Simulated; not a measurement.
# How long does PBE0 take for B4H3?

B4H3 has 7 atoms, and is taken here with a charge of +1 and with spin multiplicity 3, which need not be its ground state. A run at the PBE0-D4/def2-TZVP level (142 basis functions) finished in 3.2 s, on 4 threads of an Arm Neoverse V1. Every run below took under ten seconds.

Neighbour distances: B–B 1.52 to 1.76 Å, B–H 1.17 to 1.18 Å. Single points, run with an electronic-structure code. Settings: def2-TZVP (142 functions); unrestricted; no search from other starts. Each run used 4 threads of an Arm Neoverse V1.
- PBE-D4 (started from an earlier run): 1.4 s; energy −100.57371 hartree
- r²SCAN-D4 (started from an earlier run): 3.0 s; energy −100.67766 hartree
- PBE0-D4: 3.2 s; energy −100.59676 hartree

No ratio to PBE-D4 is drawn for r²SCAN-D4 or PBE0-D4, because of different settings or a start from an earlier run.

The PBE0-D4 run was launched with `dft run in.yaml --threads 4 --pin off --events-out ev --progress --plain --max-ram 3916MiB`.

Times are wall-clock times, each measured once on a host shared with other jobs, which makes it rough. The program was a development build of December 2026, and later builds may differ in speed. Results belong to these settings; their convergence is not shown here.
